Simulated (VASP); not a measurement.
Timings for HfC: PBEsol and r²SCAN

The system is a crystal of composition HfC. A relaxation of cell and atoms at the r²SCAN level (2 atoms, 8×8×8 k mesh) finished in 72 s in VASP, with 1 MPI rank on an Intel Xeon Platinum 8488C (Sapphire Rapids). Every run below took under five minutes.

Starting cell: 2 atoms, space group Pm-3m, edges of 2.860 Å, angles of 90°, 11.70 Å³ per atom. Relaxations of cell and atoms, computed with VASP 6.6.1. Settings: plane waves to 600 eV with PAW (C, Hf_pv); no spin polarisation.

Method  k mesh  Relaxed volume (Å³/atom)  Gap (eV)  Wall time  Hardware
PBEsol  6×6×6   11.73                     none      18 s       1 MPI rank, Intel Xeon Platinum 8259CL (Cascade Lake)
r²SCAN  8×8×8   11.92                     none      72 s       1 MPI rank, Intel Xeon Platinum 8488C (Sapphire Rapids)

No cost ratio is given, since the runs differ in hardware and settings. The time of r²SCAN includes a first step with PBE, which took 8.2 s.

Each step of the r²SCAN run was launched with:
    mpirun -np 1 vasp_std > vasp.out

Times are wall-clock times, each measured once on a shared host, where other jobs can slow it. Results belong to these settings; their convergence is not shown here.
